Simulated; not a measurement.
What PBEsol and HSE06 cost for GeSi7

The system is a crystal of composition GeSi7. A run at the HSE06 level (8 atoms, 6×4×4 k mesh) finished in 68 s, on 8 threads of an Intel Xeon Platinum 8488C (Sapphire Rapids). Every run below took under five minutes.

Cell: 8 atoms, space group Pm, edges of 3.844, 6.353 and 6.655 Å, angles of 90°, 20.31 Å³ per atom. Single points with forces and stress, run with an electronic-structure code. Settings: no spin polarisation.

Method  Basis                         k mesh  Gap (eV)  Pressure (GPa)  Largest force (eV/Å)  Wall time  Hardware                                                     Notes
PBEsol  PAW (an earlier set), 420 eV  6×4×4   0.20      0.0             0.005                 4.7 s      4 threads, Intel Xeon at 2.3 GHz
r²SCAN  PAW (an earlier set), 500 eV  10×6×6  0.49      0.6             0.032                 25 s       4 threads, Intel Xeon Platinum 8124M (Skylake/Cascade Lake)
HSE06   PAW (an earlier set), 420 eV  6×4×4   0.84      0.4             0.014                 68 s       8 threads, Intel Xeon Platinum 8488C (Sapphire Rapids)       also bands on a path

No ratio to PBEsol is drawn for r²SCAN or HSE06, since the runs differ in hardware and settings. The gap is 0.64 eV wider with HSE06 than with PBEsol.

Starting cell: 8 atoms, space group Pm, edges of 3.841, 6.353 and 6.653 Å, angles of 90°, 20.29 Å³ per atom. Relaxations of cell and atoms, run with an electronic-structure code. Settings: a 10×6×6 k mesh; no spin polarisation.

Method  Basis                         Relaxed volume (Å³/atom)  Gap (eV)  Wall time  Hardware                                              Notes
PBEsol  PAW (an earlier set), 420 eV  20.31                     0.20      27 s       4 threads, AMD EPYC 9R45 (Zen 5)
r²SCAN  PAW (an earlier set), 500 eV  20.43                     0.51      2.9 min    4 threads, Intel Xeon Platinum 8259CL (Cascade Lake)  also fields on a grid

No ratio is drawn from the two times, since the runs differ in hardware and settings.

The HSE06 run was launched with:
    dft run input.yaml --threads 8 --pin off --max-ram 22528MiB --backend cpu --events-out ev --progress --plain --runs-dir out

Each time is the wall time of a single run on a shared host, where other jobs can slow it. The times of the program are those of a development build of December 2026. Gaps are read on the k mesh, which can miss the band edges. Results belong to these settings; their convergence is not shown here.
